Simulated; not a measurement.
# The cost of calculations on GaPH2F2

GaPH2F2 has 6 atoms, and is taken here as neutral and with spin multiplicity 1. A run at the r²SCAN-D4/def2-SVP level (88 basis functions) took 1.6 s, on 2 threads of an Arm Neoverse V2. Every run below took under ten seconds.

Neighbour distances: Ga–F 1.81 Å, P–F 1.65 Å, P–H 1.41 Å. No bond of normal length joins PH2F and GaF, which come within 2.89 Å. Single points, computed with an electronic-structure code. Each run used 2 threads of an Arm Neoverse V2.
- r²SCAN-D4 (def2-SVP, 88 functions; no search from other starts): 1.6 s; energy −2466.50128 hartree, HOMO–LUMO gap 4.20 eV
- HF (STO-3G, 39 functions): 0.87 s; energy −2434.94083 hartree

No cost ratio is given, since the runs differ in settings.

The r²SCAN-D4/def2-SVP run was launched with `dft run input.yaml --threads 2 --pin off --max-ram 4350MiB --events-out events.jsonl --progress --plain --runs-dir runs`.

Each time is the wall time of a single run on a shared host, where other jobs can slow it. The program was a development build of December 2026, and later builds may differ in speed. Unless noted, its times include a search for a lower state from other starts. Results belong to these settings; their convergence is not shown here.
